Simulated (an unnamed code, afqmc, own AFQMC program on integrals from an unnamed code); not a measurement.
What PBE and CCSD(T) cost for SiO

SiO has 2 atoms, and is taken here as neutral and with spin multiplicity 5, which need not be its ground state. A run at the CCSD(T)/def2-QZVPP level (127 basis functions) finished in 8.0 s in the unnamed code, on 4 threads of an Arm Neoverse V1.

Neighbour distances: Si–O 1.72 Å. The geometry need not be a minimum. Single points, run with the unnamed code.

Method    Basis                       Energy (hartree)  Correlation energy (hartree)  Wall time  Hardware                                               Notes
PBE       cc-pVDZ (32 functions)      −364.22996        –                             0.54 s     1 thread, AMD EPYC 9R45 (Zen 5)                        unrestricted
revPBE    cc-pVDZ (32 functions)      −364.37849        –                             0.57 s     1 thread, AMD EPYC 9R45 (Zen 5)                        unrestricted
r²SCAN    cc-pVDZ (32 functions)      −364.40306        –                             0.69 s     1 thread, AMD EPYC 9R45 (Zen 5)                        unrestricted
HF        cc-pVDZ (32 functions)      −363.62502        –                             0.15 s     1 thread, AMD EPYC 9R45 (Zen 5)                        unrestricted
B3LYP     cc-pVDZ (32 functions)      −364.46864        –                             0.36 s     1 thread, AMD EPYC 9R45 (Zen 5)                        unrestricted
PBE0      cc-pVDZ (32 functions)      −364.25936        –                             0.33 s     1 thread, AMD EPYC 9R45 (Zen 5)                        unrestricted
ωB97M-V   cc-pVDZ (32 functions)      −364.40747        –                             1.1 s      1 thread, AMD EPYC 9R45 (Zen 5)                        unrestricted
B2PLYP    cc-pVDZ (32 functions)      −364.26908        –                             0.39 s     1 thread, AMD EPYC 9R45 (Zen 5)                        6 frozen orbitals; unrestricted
MP2       cc-pVDZ (32 functions)      −363.80502        −0.18620                      0.42 s     1 thread, Arm Neoverse V2                              no frozen orbitals; restricted open-shell
RPA@PBE   cc-pVDZ (32 functions)      −363.92730        −0.32509                      0.72 s     1 thread, AMD EPYC 9R45 (Zen 5)                        6 frozen orbitals; unrestricted
CCSD(T)   cc-pVDZ (32 functions)      −363.82320        −0.19818                      0.84 s     1 thread, AMD EPYC 9R45 (Zen 5)                        6 frozen orbitals; unrestricted
CCSD(T)   def2-QZVPP (127 functions)  −363.95605        −0.27627                      8.0 s      4 threads, Arm Neoverse V1                             6 frozen orbitals; unrestricted
BCCD(T)   cc-pVDZ (32 functions)      −363.83045        −0.20543                      1.5 s      1 thread, AMD EPYC 9R45 (Zen 5)                        no frozen orbitals; unrestricted
CCSDT(Q)  cc-pVDZ (32 functions)      −363.82448        −0.19946                      3.5 s      1 thread, AMD EPYC 9R45 (Zen 5)                        6 frozen orbitals; unrestricted
CCSDTQ    6-31G (22 functions)        −363.67479        −0.11237                      28 s       1 thread, Intel Xeon Platinum 8488C (Sapphire Rapids)  6 frozen orbitals; unrestricted
full CI   6-31G (22 functions)        −363.67476        –                             29 s       1 thread, Intel Xeon Platinum 8488C (Sapphire Rapids)  6 frozen orbitals; restricted open-shell
full CI   6-31G (22 functions)        −363.67476        –                             13 s       1 × NVIDIA H100 + 1 thread, AMD EPYC 7R13 (Zen 3)      6 frozen orbitals; restricted open-shell

No ratio to PBE/cc-pVDZ is drawn for the higher levels, because of different hardware or settings or searches for a lower state. CCSDT(Q)/cc-pVDZ lies 1.28 millihartree below CCSD(T)/cc-pVDZ. A busy host probably lengthened the run of full CI/6-31G (GPU).

The geometry is the same as above. Single point, computed with afqmc (an in-house AFQMC program). Settings: 6-31G (22 functions); unrestricted; 10 correlated electrons; integrals made beforehand. AFQMC/HF (phaseless, with the HF trial state; statistical error 1.08 millihartree) result: energy −363.67458 hartree.

The CCSD(T)/def2-QZVPP run was launched with:
    dft run in.yaml --threads 4 --pin off --events-out ev --progress --plain --max-ram 9574MiB

Times are wall-clock times, each measured once on a host shared with other jobs, which makes it rough. Other jobs may have used the GPU too. The unnamed code was a development build of December 2026, and later builds may differ in speed. Unless noted, its times include a search for a lower state from other starts. The results hold for the settings shown, and need not be converged.
